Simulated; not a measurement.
# The cost of calculations on C3H7FOSi

C3H7FOSi has 13 atoms, and is taken here as neutral and with spin multiplicity 1. A run at the CCSD(T)/def2-TZVPP level (295 basis functions) took 6.0 s, on one NVIDIA H100 GPU and 2 threads of an AMD EPYC 7R13 (Zen 3). Every run below took under ten seconds.

Neighbour distances include: Si–F 1.60 Å, Si–O 1.65 Å, Si–C 1.85 to 2.26 Å, C–O 1.45 Å. Single points, computed with an electronic-structure code. Each one ran with one NVIDIA H100 GPU and 2 threads of an AMD EPYC 7R13 (Zen 3).

| Method | Basis | Energy (hartree) | Correlation energy (hartree) | HOMO–LUMO gap (eV) | Dipole (D) | Wall time | Notes |
| --- | --- | --- | --- | --- | --- | --- | --- |
| PBE-D4 | def2-TZVPP (295 functions) | −582.85532 | – | 6.86 | 2.23 | 2.0 s | also forces |
| r²SCAN-D4 | def2-TZVPP (295 functions) | −583.16441 | – | 7.61 | 2.29 | 2.5 s | also forces |
| PBE0-D4 | def2-TZVPP (295 functions) | −582.90302 | – | 9.21 | – | 2.2 s |  |
| ωB97M-V | def2-TZVPP (295 functions) | −583.21224 | – | 12.91 | 2.34 | 5.5 s | also forces |
| ωB97X-V | def2-TZVPP (295 functions) | −583.20136 | – | 13.48 | – | 2.9 s |  |
| B2PLYP | def2-TZVPP (295 functions) | −583.00559 | – | – | – | 3.1 s | 10 frozen orbitals |
| MP2 | def2-QZVPP (565 functions) | −582.38167 | −1.19730 | – | – | 4.4 s | 10 frozen orbitals |
| CCSD(T) | def2-TZVPP (295 functions) | −582.35477 | −1.19354 | – | – | 6.0 s | 10 frozen orbitals |

No ratio to PBE-D4/def2-TZVPP is drawn for the higher levels, because of different settings or a GPU on a shared host.

The CCSD(T)/def2-TZVPP run was launched with `dft run in.yaml --threads 2 --pin off --events-out ev --progress --plain --max-ram 22528MiB --backend cuda --devices 0, --max-vram 18GiB`.

Times are wall-clock times, each measured once on a host shared with other jobs, which makes it rough. Other jobs may have used the GPU too. The times of the program are those of a development build of December 2026. Unless noted, its times include a search for a lower state from other starts. The results hold for the settings shown, and need not be converged.
